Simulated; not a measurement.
What PBE and r²SCAN cost for Na2UF6

The system is a periodic cell of composition Na2UF6. A run at the r²SCAN level (18 atoms, 4×4×3 k mesh) finished in 8.3 min, on 1 thread of an Intel Xeon Platinum 8175M (Skylake). Every run below took under ten minutes.

Cell: 18 atoms, edges of 6.112, 6.112 and 7.240 Å, angles of 90°, 90° and 120°, 13.01 Å³ per atom. Single points with forces, stress, populations and field gradients, computed with an electronic-structure code. Settings: a 4×4×3 k mesh; spin-polarised. Each one ran with 1 thread of an Intel Xeon Platinum 8175M (Skylake).

Method  Basis        Gap (eV)  Pressure (GPa)  Largest force (eV/Å)  Net moment (μB)  Wall time  Notes
PBE     PAW, 420 eV  0.49      1.7             0.008                 0.00             2.6 min
r²SCAN  PAW, 500 eV  1.11      −1.6            0.071                 4.00             8.3 min    also fields on a grid

No ratio is drawn from the two times, since the runs differ in settings.

The r²SCAN run was launched with:
    dft run input.yaml --threads 1 --pin off --max-ram 3072MiB --backend cpu --events-out ev --progress --plain --runs-dir out

Each time is the wall time of a single run on a host shared with other jobs, which makes it rough. The program was a development build of December 2026, and later builds may differ in speed. With spin, its times can include a search for a lower state. Gaps are read on the k mesh, which can miss the band edges. Some runs may not have reached the lowest state. Results belong to these settings; their convergence is not shown here.
